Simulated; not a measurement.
Al4Si: results and run times by method

Al4Si has 5 atoms, and is taken here as neutral and with spin multiplicity 1. A run at the CCSD(T)/def2-TZVPP level (210 basis functions) took 29 s, on 4 threads of an Arm Neoverse V1, building on an earlier run. Every run below took under a minute.

Neighbour distances: Al–Si 2.37 to 2.87 Å, Al–Al 2.53 to 2.79 Å. Single points, run with an electronic-structure code. Settings: no search from other starts; started from an earlier run. Hardware for each run: 4 threads of an Arm Neoverse V1.

Method     Basis                       Energy (hartree)  Correlation energy (hartree)  HOMO–LUMO gap (eV)  Dipole (D)  Wall time  Notes
BLYP-D4    def2-TZVP (185 functions)   −1259.22948       –                             0.83                –           1.9 s
PBE-D4     def2-TZVP (185 functions)   −1258.53245       –                             0.85                –           1.9 s
r²SCAN-D4  def2-TZVP (185 functions)   −1259.05116       –                             0.95                –           4.7 s
B3LYP-D4   def2-TZVP (185 functions)   −1259.28542       –                             1.77                –           3.0 s
PBE0-D4    def2-TZVP (185 functions)   −1258.62000       –                             2.01                0.92        4.9 s      also forces
MP2        def2-TZVP (185 functions)   −1256.92249       −0.41971                      –                   –           2.6 s      25 frozen orbitals
RPA@PBE    def2-TZVP (185 functions)   −1257.16596       −0.72086                      –                   –           3.9 s      25 frozen orbitals
CCSD(T)    def2-TZVPP (210 functions)  −1256.98554       −0.48251                      –                   –           29 s       25 frozen orbitals

No ratio to PBE-D4/def2-TZVP is drawn for the higher levels, because of different settings or a start from an earlier run.

The CCSD(T)/def2-TZVPP run was launched with:
    dft run in.yaml --threads 4 --pin off --events-out ev --progress --plain --max-ram 4787MiB

Times are wall-clock times, each measured once on a shared host, where other jobs can slow it. The program was a development build of December 2026, and later builds may differ in speed. Results belong to these settings; their convergence is not shown here.
